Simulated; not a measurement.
# Timings for C5FO5W: PBE, RPA@PBE and more

C5FO5W has 12 atoms, and is taken here with a charge of −1 and with spin multiplicity 1. A run at the RPA@PBE/def2-SVPD level (273 basis functions) needed 25 s, on 4 threads of an Arm Neoverse V2, building on an earlier run. Every run below took under a minute.

Neighbour distances: W–F 2.05 Å, W–C 2.00 to 2.06 Å, C–O 1.16 to 1.17 Å. Single points, computed with an electronic-structure code. Settings: no search from other starts; core potential; started from an earlier run. Each one ran with 4 threads of an Arm Neoverse V2.

| Method | Basis | Energy (hartree) | Correlation energy (hartree) | HOMO–LUMO gap (eV) | Wall time | Notes |
| --- | --- | --- | --- | --- | --- | --- |
| PBE-D4 | def2-SVPD (273 functions) | −732.75977 | – | 2.17 | 7.5 s |  |
| r²SCAN-D4 | def2-TZVPD (468 functions) | −733.86288 | – | 2.42 | 26 s | also forces |
| HF | def2-TZVPD (468 functions) | −729.93325 | – | 7.76 | 19 s |  |
| PBE0-D4 | def2-SVPD (273 functions) | −732.64080 | – | 3.81 | 11 s |  |
| MP2 | def2-SVPD (273 functions) | −731.37461 | −2.23882 | – | 12 s | 11 frozen orbitals |
| RPA@PBE | def2-SVPD (273 functions) | −732.14113 | −3.16585 | – | 25 s | 11 frozen orbitals |

No ratio to PBE-D4/def2-SVPD is drawn for the higher levels, because of different settings or a start from an earlier run.

The RPA@PBE/def2-SVPD run was launched with `dft run in.yaml --threads 4 --pin off --events-out ev --progress --plain --max-ram 6963MiB`.

Times are wall-clock times, each measured once on a host shared with other jobs, which makes it rough. The program was a development build of December 2026, and later builds may differ in speed. Results belong to these settings; their convergence is not shown here.
